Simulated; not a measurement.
# What PBE and PBE0 cost for C6H18InP

C6H18InP has 26 atoms, and is taken here with a charge of +1 and with spin multiplicity 2. A run at the PBE0-D4/def2-TZVP level (381 basis functions) took 2.6 min, on 4 threads of an Arm Neoverse V2. Every run below took under five minutes.

Neighbour distances include: In–P 2.90 Å, In–C 2.20 Å, C–C 1.53 Å, P–H 1.42 Å. Single points, run with an electronic-structure code. Settings: def2-TZVP (381 functions); unrestricted; no search from other starts; core potential. Hardware for each run: 4 threads of an Arm Neoverse V2.
- PBE-D4 (started from an earlier run): 18 s; energy −770.25307 hartree
- B97M-V (started from an earlier run): 79 s; energy −770.65472 hartree
- PBE0-D4: 2.6 min; energy −770.32208 hartree

No ratio to PBE-D4 is drawn for B97M-V or PBE0-D4, because of different settings or a start from an earlier run.

The PBE0-D4 run was launched with `dft run in.yaml --threads 4 --pin off --events-out ev --progress --plain --max-ram 6963MiB`.

Each time is the wall time of a single run on a shared host, where other jobs can slow it. The program was a development build of December 2026, and later builds may differ in speed. The results hold for the settings shown, and need not be converged.
